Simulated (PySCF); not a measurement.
# What HF and ωB97X cost for C2H6BClFO3

C2H6BClFO3 has 14 atoms, and is taken here with a charge of −1 and with spin multiplicity 1. A run at the ωB97X-D3(BJ)/ma-def2-TZVP level (322 basis functions) finished in 29 s in PySCF, on 1 thread of an Arm Neoverse V1. Every run below took under a minute.

Neighbour distances include: B–Cl 2.24 Å, C–F 1.40 Å, C–O 1.36 Å, B–O 1.40 to 1.42 Å. Single points, computed with PySCF 2.14.0 (with in-house routines). Settings: density fitting. Each one ran with 1 thread of an Arm Neoverse V1.
- HF (def2-SV(P), 128 functions): 1.8 s; energy −887.15827 hartree, HOMO–LUMO gap 14.39 eV
- ωB97X-D3(BJ) (ma-def2-TZVP, 322 functions): 29 s; energy −890.95476 hartree, HOMO–LUMO gap 9.03 eV

No cost ratio is given, since the runs differ in settings.

Each time is the wall time of a single run on a host shared with other jobs, which makes it rough. The results hold for the settings shown, and need not be converged.
